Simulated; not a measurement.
# How long does CCSD(T) take for ZnB2SiH6O?

ZnB2SiH6O (SMILES B[SiH2][B](O)[ZnH]) has 11 atoms, and is taken here as neutral and with spin multiplicity 1. A run at the CCSD(T)/def2-TZVPP level (283 basis functions) took 4.8 min, on 4 threads of an Arm Neoverse V2. Every run below took under five minutes.

Neighbour distances include: Zn–B 2.10 Å, B–Si 1.99 to 2.06 Å, B–O 1.36 Å, Zn–H 1.56 Å. Single points, run with an electronic-structure code. Hardware for each run: 4 threads of an Arm Neoverse V2.

| Method | Basis | Energy (hartree) | Correlation energy (hartree) | HOMO–LUMO gap (eV) | Dipole (D) | Wall time | Notes |
| --- | --- | --- | --- | --- | --- | --- | --- |
| BLYP-D4 | def2-TZVPP (283 functions) | −2197.50040 | – | 1.97 | – | 3.0 s |  |
| revPBE-D4 | def2-TZVPP (283 functions) | −2197.24960 | – | 1.98 | – | 2.6 s |  |
| B97M-V | def2-TZVPP (283 functions) | −2197.01594 | – | 2.27 | – | 13 s |  |
| r²SCAN-D4 | def2-TZVPP (283 functions) | −2197.32839 | – | 2.30 | 1.72 | 5.5 s | also forces |
| HSE06-D4 | def2-TZVPP (283 functions) | −2196.90377 | – | 2.96 | – | 4.2 s |  |
| PBE0-D4 | def2-TZVPP (283 functions) | −2196.92012 | – | 3.73 | – | 4.1 s |  |
| r²SCANh-D4 | def2-TZVPP (283 functions) | −2197.30453 | – | 2.96 | – | 6.5 s |  |
| PBE-QIDH | def2-TZVPP (283 functions) | −2196.55667 | – | – | – | 8.0 s | 17 frozen orbitals |
| MP2 | def2-QZVPP (521 functions) | −2195.68811 | −1.15181 | – | – | 32 s | 17 frozen orbitals |
| RPA@PBE | def2-TZVPP (283 functions) | −2196.03963 | −1.65018 | – | – | 7.5 s | 17 frozen orbitals |
| CCSD(T) | def2-TZVPP (283 functions) | −2195.59732 | −1.11677 | – | – | 4.8 min | 17 frozen orbitals |

On like hardware and at like settings, PBE-QIDH/def2-TZVPP took about 2.7 times as long as BLYP-D4/def2-TZVPP, RPA@PBE/def2-TZVPP about 2.5 times and CCSD(T)/def2-TZVPP about 95 times. No ratio to BLYP-D4/def2-TZVPP is drawn for r²SCAN-D4/def2-TZVPP or MP2/def2-QZVPP, since the runs differ in settings.

The CCSD(T)/def2-TZVPP run was launched with `dft run in.yaml --threads 4 --pin off --events-out ev --progress --plain --max-ram 10444MiB`.

Times are wall-clock times, each measured once on a host shared with other jobs, which makes it rough. The times of the program are those of a development build of December 2026. Unless noted, its times include a search for a lower state from other starts. The results hold for the settings shown, and need not be converged.
